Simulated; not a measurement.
# What r²SCAN and CCSD(T) cost for C4H6BrF

C4H6BrF (SMILES C=C(Br)C(C)F) has 12 atoms, and is taken here as neutral and with spin multiplicity 1. A run at the CCSD(T)/def2-SVP level (132 basis functions) finished in 16 s, on 4 threads of an Intel Xeon Platinum 8259CL (Cascade Lake). Every run below took under a minute.

Neighbour distances: C–Br 1.91 Å, C–F 1.39 Å, C–C 1.34 to 1.52 Å, C–H 1.10 to 1.12 Å. Single points, computed with an electronic-structure code. Hardware for each run: 4 threads of an Intel Xeon Platinum 8259CL (Cascade Lake).

| Method | Basis | Energy (hartree) | Correlation energy (hartree) | Wall time | Notes |
| --- | --- | --- | --- | --- | --- |
| MP2 | def2-TZVPP (287 functions) | −2828.08735 | −1.19310 | 7.8 s | 14 frozen orbitals |
| CCSD(T) | def2-SVP (132 functions) | −2827.32184 | −1.03941 | 16 s | 14 frozen orbitals |

No cost ratio is given, since the runs differ in settings.

Another geometry was used too. Neighbour distances: C–Br 1.91 Å, C–F 1.38 Å, C–C 1.32 to 1.52 Å, C–H 1.08 to 1.10 Å. Single point, computed with an electronic-structure code. Settings: def2-SVP (132 functions); no search from other starts. r²SCAN-D4 took 1.6 s on 4 threads of an Intel Xeon Platinum 8259CL (Cascade Lake). Result: energy −2829.36139 hartree.

The CCSD(T)/def2-SVP run was launched with `dft run input.yaml --threads 4 --pin off --max-ram 7830MiB --events-out events.jsonl --progress --plain --runs-dir runs`.

Times are wall-clock times, each measured once on a shared host, where other jobs can slow it. The program was a development build of December 2026, and later builds may differ in speed. Unless noted, its times include a search for a lower state from other starts. Results belong to these settings; their convergence is not shown here.
